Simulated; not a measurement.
# VW: results and run times by method

The system is a crystal of composition VW. A relaxation of cell and atoms at the r²SCAN level (2 atoms, 22×22×14 k mesh) needed 4.4 min, on 1 thread of an Arm Neoverse V2. Every run below took under five minutes.

Starting cell: 2 atoms, space group Cmmm, edges of 2.722, 2.722 and 4.276 Å, angles of 90°, 90° and 110.6°, 14.84 Å³ per atom. Relaxations of cell and atoms, run with an electronic-structure code. Settings: a 22×22×14 k mesh; no spin polarisation.

| Method | Basis | Relaxed volume (Å³/atom) | Gap (eV) | Wall time | Hardware |
| --- | --- | --- | --- | --- | --- |
| PBE | PAW, 420 eV | 14.81 | none | 3.0 min | 1 thread, Arm Neoverse V1 |
| r²SCAN | PAW, 500 eV | 14.59 | none | 4.4 min | 1 thread, Arm Neoverse V2 |

No ratio is drawn from the two times, since the runs differ in hardware and settings.

The r²SCAN run was launched with `dft run input.yaml --threads 1 --pin off --max-ram 2560MiB --backend cpu --events-out ev --progress --plain --runs-dir out`.

Each time is the wall time of a single run on a shared host, where other jobs can slow it. The times of the program are those of a development build of December 2026. The results hold for the settings shown, and need not be converged.
